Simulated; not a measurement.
How long does r²SCAN take for CH7AlSi2?

CH7AlSi2 (SMILES [SiH3][CH]1[AlH2-][SiH+]1) has 11 atoms, and is taken here as neutral and with spin multiplicity 1. A run at the r²SCAN-D4/def2-SVP level (103 basis functions) needed 1.3 s, on 2 threads of an Intel Xeon 6975P-C (Granite Rapids). Every run below took under ten seconds.

Neighbour distances include: Al–Si 2.47 Å, Si–C 1.90 Å, Al–C 2.06 Å, Si–H 1.47 to 1.50 Å. Single points, run with an electronic-structure code. Hardware for each run: 2 threads of an Intel Xeon 6975P-C (Granite Rapids).

Method     Basis                     Energy (hartree)  HOMO–LUMO gap (eV)  Wall time  Notes
r²SCAN-D4  def2-SVP (103 functions)  −863.24938        2.26                1.3 s      no search from other starts
HF         STO-3G (39 functions)     −851.60121        –                   0.20 s

No cost ratio is given, since the runs differ in settings.

The r²SCAN-D4/def2-SVP run was launched with:
    dft run input.yaml --threads 2 --pin off --max-ram 4350MiB --events-out events.jsonl --progress --plain --runs-dir runs

Times are wall-clock times, each measured once on a host shared with other jobs, which makes it rough. The program was a development build of December 2026, and later builds may differ in speed. Unless noted, its times include a search for a lower state from other starts. Results belong to these settings; their convergence is not shown here.
